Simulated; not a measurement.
# What PBE0 and PBE0-DH cost for C3H7FGe

C3H7FGe has 12 atoms, and is taken here with a charge of +1 and with spin multiplicity 2. A run at the PBE0-DH/def2-SVP level (123 basis functions) finished in 4.3 s, on 4 threads of an Intel Xeon Platinum 8488C (Sapphire Rapids). Every run below took under ten seconds.

Neighbour distances: Ge–F 1.77 Å, Ge–C 2.00 Å, C–C 1.52 to 1.53 Å, C–H 1.09 to 1.10 Å. Single point, run with an electronic-structure code. Settings: def2-SVP (123 functions); unrestricted. PBE0-DH (13 frozen orbitals) took 4.3 s on 4 threads of an Intel Xeon Platinum 8488C (Sapphire Rapids). Result: energy −2294.02955 hartree.

Another geometry was used too. Neighbour distances: Ge–F 1.72 Å, Ge–C 2.03 Å, C–C 1.51 to 1.55 Å, C–H 1.06 to 1.21 Å. The geometry need not be a minimum. Single point with forces, computed with an electronic-structure code. Settings: 6-31G* (102 functions); unrestricted. PBE0 took 3.1 s on 4 threads of an Intel Xeon Platinum 8488C (Sapphire Rapids). Result: energy −2294.29459 hartree.

The PBE0-DH/def2-SVP run was launched with `dft run in.yaml --threads 4 --pin off --events-out ev --progress --plain --max-ram 10444MiB`.

Times are wall-clock times, each measured once on a shared host, where other jobs can slow it. The program was a development build of December 2026, and later builds may differ in speed. Unless noted, its times include a search for a lower state from other starts. The results hold for the settings shown, and need not be converged.
